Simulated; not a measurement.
# Timings for C21H18N2S3: PBE, RPA@PBE and more

C21H18N2S3 (SMILES CN(C)c1ccc(C=Cc2ccc(C=Cc3ccc(C=CC#N)s3)s2)s1) has 44 atoms, and is taken here as neutral and with spin multiplicity 1. A run at the RPA@PBE/def2-SVP level (466 basis functions) took 12 s, on one NVIDIA H100 GPU and 2 threads of an AMD EPYC 7R13 (Zen 3), building on an earlier run. Every run below took under a minute.

Neighbour distances: C–S 1.75 to 1.77 Å, C–N 1.18 to 1.45 Å, C–C 1.37 to 1.44 Å, C–H 1.10 to 1.12 Å. Single points, computed with an electronic-structure code. Settings: no search from other starts; started from an earlier run. Each one ran with one NVIDIA H100 GPU and 2 threads of an AMD EPYC 7R13 (Zen 3).

| Method | Basis | Energy (hartree) | Correlation energy (hartree) | HOMO–LUMO gap (eV) | Dipole (D) | Wall time | Notes |
| --- | --- | --- | --- | --- | --- | --- | --- |
| PBE-D4 | def2-TZVP (932 functions) | −2113.84727 | – | 1.24 | – | 13 s | density fitting |
| r²SCAN-D4 | def2-TZVP (932 functions) | −2114.86644 | – | 1.34 | 15.03 | 17 s | density fitting; also forces |
| HF | def2-TZVP (932 functions) | −2107.42062 | – | 6.63 | – | 11 s | density fitting |
| CAM-B3LYP-D4 | def2-TZVP (932 functions) | −2114.98808 | – | 4.13 | – | 16 s | density fitting |
| PBE0-D4 | def2-TZVP (932 functions) | −2113.98021 | – | 2.37 | – | 14 s | density fitting |
| PBE-QIDH | def2-TZVP (932 functions) | −2113.48923 | – | – | – | 45 s | 38 frozen orbitals; density fitting; also forces |
| MP2 | def2-SVP (466 functions) | −2109.50491 | −3.49310 | – | – | 13 s | 38 frozen orbitals |
| RPA@PBE | def2-SVP (466 functions) | −2111.22997 | −5.42940 | – | – | 12 s | 38 frozen orbitals |

No ratio to PBE-D4/def2-TZVP is drawn for the higher levels, because of different settings or a start from an earlier run.

The RPA@PBE/def2-SVP run was launched with `dft run in.yaml --threads 2 --pin off --events-out ev --progress --plain --max-ram 32768MiB --backend cuda --devices 0, --max-vram 18GiB`.

Times are wall-clock times, each measured once on a shared host, where other jobs can slow it. Other jobs may have used the GPU too. The program was a development build of December 2026, and later builds may differ in speed. The results hold for the settings shown, and need not be converged.
